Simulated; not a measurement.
# How long does PBE0 take for C38H12F6S12?

C38H12F6S12 (SMILES FC(F)(F)c1cc2sc(-c3cc4sc(-c5cc6sc(-c7cc8sc(-c9cc%10sc(-c%11cc%12sc(C(F)(F)F)cc%12s%11)cc%10s9)cc8s7)cc6s5)cc4s3)cc2s1) has 68 atoms, and is taken here as neutral and with spin multiplicity 3, which need not be its ground state. A run at the PBE0-D4/def2-TZVP level (1880 basis functions) took 60 s, on one NVIDIA H100 GPU and 11 threads of an AMD EPYC 7R13 (Zen 3). Every run below took under five minutes.

Neighbour distances: C–S 1.73 to 1.76 Å, C–F 1.34 to 1.35 Å, C–C 1.38 to 1.49 Å, C–H 1.09 Å. Single points, computed with an electronic-structure code. Settings: def2-TZVP (1880 functions); unrestricted; no search from other starts; density fitting. Each run used one NVIDIA H100 GPU and 11 threads of an AMD EPYC 7R13 (Zen 3).

| Method | Energy (hartree) | Wall time | Notes |
| --- | --- | --- | --- |
| PBE-D4 | −6829.38010 | 24 s | started from an earlier run |
| PBE0-D4 | −6829.77163 | 60 s |  |

No cost ratio is given, since the runs differ in settings.

The PBE0-D4 run was launched with `dft run in.yaml --threads 11 --pin off --events-out ev --progress --plain --max-ram 174080MiB --backend cuda --devices 0, --max-vram 75GiB`.

Times are wall-clock times, each measured once on a host shared with other jobs, which makes it rough. The times of the program are those of a development build of December 2026. Results belong to these settings; their convergence is not shown here.
